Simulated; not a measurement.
# Timings for Ca4O4: PBE, PBE0 and more

Ca4O4 has 8 atoms, and is taken here as neutral and with spin multiplicity 3, which need not be its ground state. A run at the PBE0-D4/def2-TZVP level (268 basis functions) needed 88 s, on 4 threads of an Intel Xeon Platinum 8259CL (Cascade Lake). Every run below took under five minutes.

Neighbour distances: Ca–Ca 3.89 Å, Ca–O 2.05 to 2.06 Å. Single points, computed with an electronic-structure code. Settings: def2-TZVP (268 functions); unrestricted; no search from other starts. Each one ran with 4 threads of an Intel Xeon Platinum 8259CL (Cascade Lake).
- PBE-D4 (started from an earlier run): 14 s; energy −3010.46659 hartree
- r²SCAN-D4 (started from an earlier run): 60 s; energy −3011.35013 hartree
- PBE0-D4: 88 s; energy −3010.57151 hartree

No ratio to PBE-D4 is drawn for r²SCAN-D4 or PBE0-D4, because of different settings or a start from an earlier run.

The PBE0-D4 run was launched with `dft run in.yaml --threads 4 --pin off --events-out ev --progress --plain --max-ram 8704MiB`.

Times are wall-clock times, each measured once on a shared host, where other jobs can slow it. The program was a development build of December 2026, and later builds may differ in speed. Results belong to these settings; their convergence is not shown here.
